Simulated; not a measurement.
# Timings for GaSiH3F: r²SCAN, CCSD(T) and more

GaSiH3F (SMILES [F][Ga+][SiH3]) has 6 atoms, and is taken here with a charge of +1 and with spin multiplicity 1. A run at the CCSD(T)/def2-TZVPP level (163 basis functions) needed 32 s, on 2 threads of an Arm Neoverse V2.

Neighbour distances: Ga–Si 2.45 Å, Ga–F 1.70 Å, Si–H 1.48 Å. Single points, computed with an electronic-structure code. Each run used 2 threads of an Arm Neoverse V2.
- PBE0 (def2-TZVPD, 164 functions; also forces): 3.9 s; energy −2315.32650 hartree, HOMO–LUMO gap 7.88 eV
- CCSD(T) (def2-TZVPP, 163 functions; 15 frozen orbitals): 32 s; energy −2313.81180 hartree, correlation energy −0.60914 hartree

No ratio is drawn from the two times, since the runs differ in settings.

Another geometry was used too. Neighbour distances: Ga–Si 2.72 Å, Ga–F 1.74 Å, Si–H 1.47 Å. Single point, computed with an electronic-structure code. Settings: def2-SVP (79 functions); no search from other starts. r²SCAN-D4 took 1.2 s on 2 threads of an Arm Neoverse V2. Result: energy −2315.23613 hartree, HOMO–LUMO gap 5.37 eV.

The CCSD(T)/def2-TZVPP run was launched with `dft run input.yaml --threads 2 --pin off --max-ram 4350MiB --events-out events.jsonl --progress --plain --runs-dir runs`.

Times are wall-clock times, each measured once on a shared host, where other jobs can slow it. The times of the program are those of a development build of December 2026. Unless noted, its times include a search for a lower state from other starts. The results hold for the settings shown, and need not be converged.
